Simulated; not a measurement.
CH3BSeZn: results and run times by method

CH3BSeZn has 7 atoms, and is taken here as neutral and with spin multiplicity 1. A run at the r²SCAN-D4/def2-SVP level (106 basis functions) finished in 3.3 s, on 2 threads of an Intel Xeon at 2.5 GHz (Skylake/Cascade Lake). Every run below took under ten seconds.

Neighbour distances include: C–Se 1.99 Å, B–Se 1.95 Å, Zn–B 2.11 Å, B–C 1.55 Å. Single points, run with an electronic-structure code. Each one ran with 2 threads of an Intel Xeon at 2.5 GHz (Skylake/Cascade Lake).

Method     Basis                     Energy (hartree)  HOMO–LUMO gap (eV)  Wall time  Notes
r²SCAN-D4  def2-SVP (106 functions)  −4245.02517       2.18                3.3 s      no search from other starts
HF         STO-3G (49 functions)     −4194.32353       –                   4.2 s

No ratio is drawn from the two times, since the runs differ in settings.

The r²SCAN-D4/def2-SVP run was launched with:
    dft run input.yaml --threads 2 --pin off --max-ram 4350MiB --events-out events.jsonl --progress --plain --runs-dir runs

Times are wall-clock times, each measured once on a host shared with other jobs, which makes it rough. The times of the program are those of a development build of December 2026. Unless noted, its times include a search for a lower state from other starts. The results hold for the settings shown, and need not be converged.
